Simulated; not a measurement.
# Timings for InN6H18: PBE, PBE0 and more

InN6H18 has 25 atoms, and is taken here with a charge of +2 and with spin multiplicity 2. A run at the PBE0-D4/def2-TZVP level (344 basis functions) took 42 s, on 4 threads of an Intel Xeon at 2.5 GHz. Every run below took under five minutes.

Neighbour distances: In–N 2.34 Å, N–H 1.03 Å. Single points, run with an electronic-structure code. Settings: def2-TZVP (344 functions); unrestricted; no search from other starts; core potential. Each run used 4 threads of an Intel Xeon at 2.5 GHz.

| Method | Energy (hartree) | Wall time | Notes |
| --- | --- | --- | --- |
| PBE-D4 | −528.75197 | 20 s | started from an earlier run |
| PBE0-D4 | −528.77267 | 42 s |  |
| r²SCANh-D4 | −529.00384 | 63 s | started from an earlier run |

No ratio to PBE-D4 is drawn for PBE0-D4 or r²SCANh-D4, because of different settings or a start from an earlier run.

The PBE0-D4 run was launched with `dft run in.yaml --threads 4 --pin off --events-out ev --progress --plain --max-ram 4787MiB`.

Times are wall-clock times, each measured once on a host shared with other jobs, which makes it rough. The times of the program are those of a development build of December 2026. The results hold for the settings shown, and need not be converged.
